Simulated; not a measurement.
# CH7NSi: results and run times by method

CH7NSi has 10 atoms, and is taken here with a charge of +1 and with spin multiplicity 2. A run at the CCSD(T)/def2-TZVPP level (202 basis functions) needed 8.5 min, on 4 threads of an Arm Neoverse V2, building on an earlier run. Every run below took under ten minutes.

Neighbour distances include: Si–N 1.71 Å, C–N 1.44 Å, Si–H 1.49 Å, N–H 1.00 Å. Single points, run with an electronic-structure code. Settings: unrestricted; no search from other starts; started from an earlier run. Each run used 4 threads of an Arm Neoverse V2.
- PBE-D4 (def2-TZVP, 141 functions): 1.4 s; energy −386.01013 hartree
- r²SCAN-D4 (def2-TZVP, 141 functions): 2.9 s; energy −386.20447 hartree
- PBE0-D4 (def2-TZVP, 141 functions): 1.7 s; energy −386.04971 hartree
- CCSD(T) (def2-TZVPP, 202 functions; 7 frozen orbitals): 8.5 min; energy −385.63732 hartree, correlation energy −0.53981 hartree

No ratio to PBE-D4/def2-TZVP is drawn for r²SCAN-D4/def2-TZVP, PBE0-D4/def2-TZVP or CCSD(T)/def2-TZVPP, because of different settings or a start from an earlier run.

The CCSD(T)/def2-TZVPP run was launched with `dft run in.yaml --threads 4 --pin off --events-out ev --progress --plain --max-ram 3916MiB`.

Each time is the wall time of a single run on a shared host, where other jobs can slow it. The times of the program are those of a development build of December 2026. The results hold for the settings shown, and need not be converged.
